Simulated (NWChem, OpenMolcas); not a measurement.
# How long does M06-HF take for OF2?

OF2 has 3 atoms, and is taken here with a charge of −1 and with spin multiplicity 2. A run at the M06-HF/ANO-L-VDZP level (42 basis functions) needed 9.0 s in OpenMolcas, on 1 thread of an Arm Neoverse V2.

Neighbour distances: O–F 1.38 Å. Single point with forces, run with OpenMolcas 26.06. Settings: ANO-L-VDZP (42 functions); unrestricted. M06-HF took 9.0 s on 1 thread of an Arm Neoverse V2. Result: energy −274.64077 hartree.

Another geometry was used too. Neighbour distances: O–F 1.37 Å. Single point with forces, computed with NWChem 7.3.0. Settings: pc-2 (90 functions); unrestricted; SCAN-D3(BJ). Result: energy −274.66423 hartree.

The highest filled level lies above zero in at least one run, where the extra charge is then held only by the finite basis.

The M06-HF/ANO-L-VDZP run was launched with `pymolcas job.input > job.log`.

Times are wall-clock times, each measured once on a shared host, where other jobs can slow it. The results hold for the settings shown, and need not be converged.
